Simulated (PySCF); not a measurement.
# How long does PBE0 take for C6H7FN2?

C6H7FN2 (SMILES N#CCC=NCC=CF) has 16 atoms, and is taken here as neutral and with spin multiplicity 1. An NMR calculation at the PBE0/pcSseg-1 level (188 basis functions) needed 22 s in PySCF, on 1 thread of an Arm Neoverse V2. Every run below took under a minute.

Neighbour distances: C–F 1.34 Å, C–N 1.14 to 1.43 Å, C–C 1.32 to 1.52 Å, C–H 1.08 to 1.10 Å. NMR calculations, computed with PySCF 2.14.0 (with in-house routines). Settings: density fitting. Each run used 1 thread of an Arm Neoverse V2.

| Method | Basis | Mean C shielding (ppm) | Mean H shielding (ppm) | HOMO–LUMO gap (eV) | Wall time | Notes |
| --- | --- | --- | --- | --- | --- | --- |
| B3LYP | def2-SVP (161 functions) | 97.3 | 27.05 | 5.79 | 15 s |  |
| PBE0 | pcSseg-1 (188 functions) | 83.8 | 26.58 | 6.21 | 22 s | also field gradients |

No cost ratio is given, since the runs differ in settings.

Times are wall-clock times, each measured once on a shared host, where other jobs can slow it. Results belong to these settings; their convergence is not shown here.
